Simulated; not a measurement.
# What PBE and r²SCAN cost for Hf3SnTe8

The system is a crystal of composition Hf3SnTe8. A run at the r²SCAN level (12 atoms, 6×6×6 k mesh) took 8.1 min, on 4 threads of an Arm Neoverse V2. Every run below took under ten minutes.

Cell: 12 atoms, space group C2/m, edges of 8.113, 8.113 and 10.164 Å, angles of 126.7°, 126.7° and 60°, 34.98 Å³ per atom. Single points with forces and stress, run with an electronic-structure code. Settings: no spin polarisation. Each one ran with 4 threads of an Arm Neoverse V2.

| Method | Basis | k mesh | Gap (eV) | Pressure (GPa) | Largest force (eV/Å) | Wall time | Notes |
| --- | --- | --- | --- | --- | --- | --- | --- |
| PBE | PAW, 420 eV | 4×4×4 | none | 0.0 | 0.047 | 21 s |  |
| r²SCAN | PAW, 500 eV | 6×6×6 | none | −0.7 | 0.179 | 8.1 min | also bands on a path, DOS, populations and fields on a grid |

No ratio is drawn from the two times, since the runs differ in settings.

The r²SCAN run was launched with `dft run input.yaml --threads 4 --pin off --max-ram 8192MiB --backend cpu --events-out ev --progress --plain --runs-dir out`.

Times are wall-clock times, each measured once on a shared host, where other jobs can slow it. The program was a development build of December 2026, and later builds may differ in speed. Results belong to these settings; their convergence is not shown here.
